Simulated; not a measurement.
# Timings for Li5Au5: PBE and r²SCAN

The system is a slab of composition Li5Au5. A run at the r²SCAN level (10 atoms, 11×8×1 k mesh) needed 92 s, on 2 threads of an Arm Neoverse V1. Every run below took under five minutes.

Cell: 10 atoms, edges of 3.123, 4.417 and 23.833 Å, angles of 90°. Single points with forces and stress, computed with an electronic-structure code. Settings: an 11×8×1 k mesh; no spin polarisation. Each one ran with 2 threads of an Arm Neoverse V1.

| Method | Basis | Gap (eV) | Largest force (eV/Å) | Wall time | Notes |
| --- | --- | --- | --- | --- | --- |
| PBE | PAW, 420 eV | none | 0.241 | 24 s |  |
| r²SCAN | PAW, 500 eV | none | 0.385 | 92 s | also fields on a grid |

No cost ratio is given, since the runs differ in settings.

The r²SCAN run was launched with `dft run input.yaml --threads 2 --pin off --max-ram 5632MiB --backend cpu --events-out ev --progress --plain --runs-dir out`.

Each time is the wall time of a single run on a host shared with other jobs, which makes it rough. The times of the program are those of a development build of December 2026. The results hold for the settings shown, and need not be converged.
